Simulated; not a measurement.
# Timings for C2H7FSi2: HSE06 and B2PLYP

C2H7FSi2 has 12 atoms, and is taken here with a charge of +1 and with spin multiplicity 2. A run at the B2PLYP/6-31++G** level (140 basis functions) took 8.5 s, on 4 threads of an AMD EPYC 7R13 (Zen 3).

Neighbour distances include: Si–Si 2.33 Å, Si–F 1.61 Å, Si–C 1.89 to 1.91 Å, C–C 1.56 Å. Single points, run with an electronic-structure code. Settings: unrestricted. Each one ran with 4 threads of an AMD EPYC 7R13 (Zen 3).

| Method | Basis | Energy (hartree) | Wall time | Notes |
| --- | --- | --- | --- | --- |
| HSE06-D3(BJ) | ANO-RCC-VTZP (256 functions) | −759.93785 | 21 s |  |
| B2PLYP | 6-31++G** (140 functions) | −758.49294 | 8.5 s | 13 frozen orbitals; density fitting |

No ratio is drawn from the two times, since the runs differ in settings.

The B2PLYP/6-31++G** run was launched with `dft run in.yaml --threads 4 --pin off --events-out ev --progress --plain --max-ram 10444MiB`.

Each time is the wall time of a single run on a host shared with other jobs, which makes it rough. The program was a development build of December 2026, and later builds may differ in speed. Unless noted, its times include a search for a lower state from other starts. The results hold for the settings shown, and need not be converged.
